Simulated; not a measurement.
# The cost of calculations on CH5AlN

CH5AlN has 8 atoms, and is taken here with a charge of −1 and with spin multiplicity 1. A run at the CCSD(T)/def2-TZVPPD level (207 basis functions) took 70 s, on 2 threads of an Arm Neoverse V1. Every run below took under five minutes.

Neighbour distances include: Al–N 1.87 Å, C–N 1.34 Å, Al–H 1.64 Å, N–H 1.01 Å. Single points, run with an electronic-structure code. Settings: def2-TZVPPD (207 functions). Hardware for each run: 2 threads of an Arm Neoverse V1.
- PBE-D4: 2.8 s; energy −338.05317 hartree
- r²SCAN-D4: 6.0 s; energy −338.22166 hartree
- B3LYP-D4: 4.0 s; energy −338.34462 hartree
- PBE0-D4: 3.6 s; energy −338.07137 hartree, HOMO–LUMO gap 2.13 eV
- ωB97M-V: 14 s; energy −338.21842 hartree
- CCSD(T) (7 frozen orbitals): 70 s; energy −337.67161 hartree, correlation energy −0.57717 hartree

At the same numerical settings on the same kind of machine, r²SCAN-D4 took about 2.2 times as long as PBE-D4, ωB97M-V about 4.9 times and CCSD(T) about 25 times. The highest filled level lies above zero in at least one run, where the extra charge is then held only by the finite basis.

The CCSD(T) run was launched with `dft run in.yaml --threads 2 --pin off --events-out ev --progress --plain --max-ram 4352MiB`.

Each time is the wall time of a single run on a shared host, where other jobs can slow it. The times of the program are those of a development build of December 2026. Unless noted, its times include a search for a lower state from other starts. Results belong to these settings; their convergence is not shown here.
